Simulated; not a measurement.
Timings for AuPHF3: PBE, PBE0 and more

AuPHF3 has 6 atoms, and is taken here with a charge of +1 and with spin multiplicity 2. A run at the PBE0-D4/def2-TZVP level (176 basis functions) needed 12 s, on 4 threads of an Intel Xeon at 2.5 GHz, building on an earlier run. Every run below took under a minute.

Neighbour distances: Au–P 2.30 Å, P–F 1.60 Å, Au–H 1.62 Å. Single points, computed with an electronic-structure code. Settings: def2-TZVP (176 functions); unrestricted; no search from other starts; core potential; started from an earlier run. Each run used 4 threads of an Intel Xeon at 2.5 GHz.

Method     Energy (hartree)  Wall time
PBE-D4     −776.74920        7.0 s
r²SCAN-D4  −777.05209        14 s
PBE0-D4    −776.71852        12 s

No ratio to PBE-D4 is drawn for r²SCAN-D4 or PBE0-D4, because of a start from an earlier run.

The PBE0-D4 run was launched with:
    dft run in.yaml --threads 4 --pin off --events-out ev --progress --plain --max-ram 3916MiB

Each time is the wall time of a single run on a host shared with other jobs, which makes it rough. The program was a development build of December 2026, and later builds may differ in speed. The results hold for the settings shown, and need not be converged.
